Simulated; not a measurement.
# The cost of calculations on SiSbNH6S

SiSbNH6S has 10 atoms, and is taken here as neutral and with spin multiplicity 1. A run at the r²SCAN-D4/def2-SVP level (106 basis functions) needed 5.7 s, on 2 threads of an AMD EPYC (Zen 3). Every run below took under ten seconds.

Neighbour distances include: Sb–S 2.44 Å, Sb–N 2.62 Å, Si–N 1.75 Å, S–H 1.32 Å. Single points, run with an electronic-structure code. Each one ran with 2 threads of an AMD EPYC (Zen 3).

| Method | Basis | Energy (hartree) | Wall time | Notes |
| --- | --- | --- | --- | --- |
| r²SCAN-D4 | def2-SVP (106 functions) | −986.05051 | 5.7 s | no search from other starts; core potential |
| HF | STO-3G (56 functions) | −6987.35992 | 3.0 s |  |

No ratio is drawn from the two times, since the runs differ in settings.

The r²SCAN-D4/def2-SVP run was launched with `dft run input.yaml --threads 2 --pin off --max-ram 4350MiB --events-out events.jsonl --progress --plain --runs-dir runs`.

Each time is the wall time of a single run on a shared host, where other jobs can slow it. The times of the program are those of a development build of December 2026. Unless noted, its times include a search for a lower state from other starts. The results hold for the settings shown, and need not be converged.
